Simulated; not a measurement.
# The cost of calculations on Ge3Si

Ge3Si has 4 atoms, and is taken here with a charge of −1 and with spin multiplicity 2. A run at the PBE0-D4/def2-TZVPD level (205 basis functions) finished in 9.5 s, on 4 threads of an Arm Neoverse V1.

Neighbour distances: Ge–Ge 2.51 Å, Ge–Si 2.39 to 2.53 Å. Single points, run with an electronic-structure code. Settings: def2-TZVPD (205 functions); unrestricted; no search from other starts. Hardware for each run: 4 threads of an Arm Neoverse V1.
- PBE-D4 (started from an earlier run): 5.5 s; energy −6519.53623 hartree
- r²SCAN-D4 (started from an earlier run): 17 s; energy −6520.55044 hartree
- PBE0-D4: 9.5 s; energy −6519.70218 hartree

No ratio to PBE-D4 is drawn for r²SCAN-D4 or PBE0-D4, because of different settings or a start from an earlier run. The highest filled level lies above zero in at least one run, where the extra charge is then held only by the finite basis.

The PBE0-D4 run was launched with `dft run in.yaml --threads 4 --pin off --events-out ev --progress --plain --max-ram 4787MiB`.

Times are wall-clock times, each measured once on a host shared with other jobs, which makes it rough. The times of the program are those of a development build of December 2026. The results hold for the settings shown, and need not be converged.
